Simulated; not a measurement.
# How long does CCSD(T) take for C3H3F3Se?

C3H3F3Se (SMILES FC1CC(F)(F)[Se]1) has 10 atoms, and is taken here as neutral and with spin multiplicity 1. A run at the CCSD(T)/def2-SVP level (131 basis functions) took 32 s, on 4 threads of an Arm Neoverse V1.

Neighbour distances: C–Se 2.00 to 2.01 Å, C–F 1.35 to 1.37 Å, C–C 1.53 to 1.54 Å, C–H 1.11 Å. Single points, run with an electronic-structure code. Each run used 4 threads of an Arm Neoverse V1.
- PBE0 (def2-SVPD, 194 functions; also forces): 6.6 s; energy −2815.90484 hartree, HOMO–LUMO gap 5.81 eV, dipole 1.86 D
- MP2 (def2-TZVPP, 276 functions; 15 frozen orbitals): 7.5 s; energy −2815.15125 hartree, correlation energy −1.50382 hartree
- CCSD(T) (def2-SVP, 131 functions; 15 frozen orbitals): 32 s; energy −2814.08711 hartree, correlation energy −1.24840 hartree

No ratio to PBE0/def2-SVPD is drawn for MP2/def2-TZVPP or CCSD(T)/def2-SVP, since the runs differ in settings.

Another geometry was used too. Neighbour distances: C–Se 2.00 to 2.01 Å, C–F 1.34 to 1.35 Å, C–C 1.52 to 1.53 Å, C–H 1.09 Å. Single point, computed with an electronic-structure code. Settings: def2-SVP (131 functions); no search from other starts. r²SCAN-D4 took 1.8 s on 4 threads of an Arm Neoverse V1. Result: energy −2816.37183 hartree.

The CCSD(T)/def2-SVP run was launched with `dft run input.yaml --threads 4 --pin off --max-ram 7830MiB --events-out events.jsonl --progress --plain --runs-dir runs`.

Each time is the wall time of a single run on a host shared with other jobs, which makes it rough. The times of the program are those of a development build of December 2026. Unless noted, its times include a search for a lower state from other starts. The results hold for the settings shown, and need not be converged.
